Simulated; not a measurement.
# LiSiH2S at 6 levels of theory: results, times and hardware

LiSiH2S has 5 atoms, and is taken here with a charge of +1 and with spin multiplicity 1. A run at the CCSD(T)/def2-TZVPP level (131 basis functions) finished in 6.0 s, on 2 threads of an Arm Neoverse V1.

Neighbour distances: Si–S 2.10 Å, S–H 1.34 Å, Si–H 1.61 Å, Li–H 1.75 Å. Single points, run with an electronic-structure code. Settings: def2-TZVPP (131 functions). Hardware for each run: 2 threads of an Arm Neoverse V1.
- PBE-D4: 1.1 s; energy −695.85133 hartree
- r²SCAN-D4: 2.8 s; energy −696.13084 hartree
- B3LYP-D4: 1.8 s; energy −696.24492 hartree
- PBE0-D4: 1.6 s; energy −695.91149 hartree, HOMO–LUMO gap 4.76 eV
- ωB97M-V: 6.0 s; energy −696.14128 hartree
- CCSD(T) (10 frozen orbitals): 6.0 s; energy −695.25654 hartree, correlation energy −0.37140 hartree

At the same numerical settings on the same kind of machine, r²SCAN-D4 took about 2.5 times as long as PBE-D4, ωB97M-V about 5.5 times and CCSD(T) about 5.5 times.

The CCSD(T) run was launched with `dft run in.yaml --threads 2 --pin off --events-out ev --progress --plain --max-ram 4352MiB`.

Times are wall-clock times, each measured once on a shared host, where other jobs can slow it. The times of the program are those of a development build of December 2026. Unless noted, its times include a search for a lower state from other starts. The results hold for the settings shown, and need not be converged.
